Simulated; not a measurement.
# What PBE and HSE06 cost for Si10C2H6

The system is a slab of composition Si10C2H6. A relaxation of the atoms at the HSE06 level (18 atoms, 6×6×1 k mesh) took 6.3 min, on 4 threads of an Intel Xeon Platinum 8259CL (Cascade Lake).

Starting cell: 18 atoms, edges of 3.840, 3.840 and 31.846 Å, angles of 90°, 90° and 60°. Relaxations of the atoms, computed with an electronic-structure code. Further output: fields on a grid. Settings: no spin polarisation.

| Method | Basis | k mesh | Gap (eV) | Wall time | Hardware |
| --- | --- | --- | --- | --- | --- |
| PBE | PAW, 420 eV | 8×8×1 | 0.88 | 33 s | 4 threads, Intel Xeon Platinum 8259CL (Cascade Lake) |
| r²SCAN | PAW, 500 eV | 8×8×1 | 1.06 | 75 s | 4 threads, AMD EPYC 7R43 (Zen 3) |
| HSE06 | PAW, 420 eV | 6×6×1 | 1.44 | 6.3 min | 4 threads, Intel Xeon Platinum 8259CL (Cascade Lake) |

No ratio to PBE is drawn for r²SCAN or HSE06, since the runs differ in hardware or settings.

The HSE06 run was launched with `dft run input.yaml --threads 4 --pin off --max-ram 10240MiB --backend cpu --events-out ev --progress --plain --runs-dir out`.

Each time is the wall time of a single run on a host shared with other jobs, which makes it rough. The times of the program are those of a development build of December 2026. Gaps lie between the cell's highest filled and lowest empty level on the k mesh. Results belong to these settings; their convergence is not shown here.
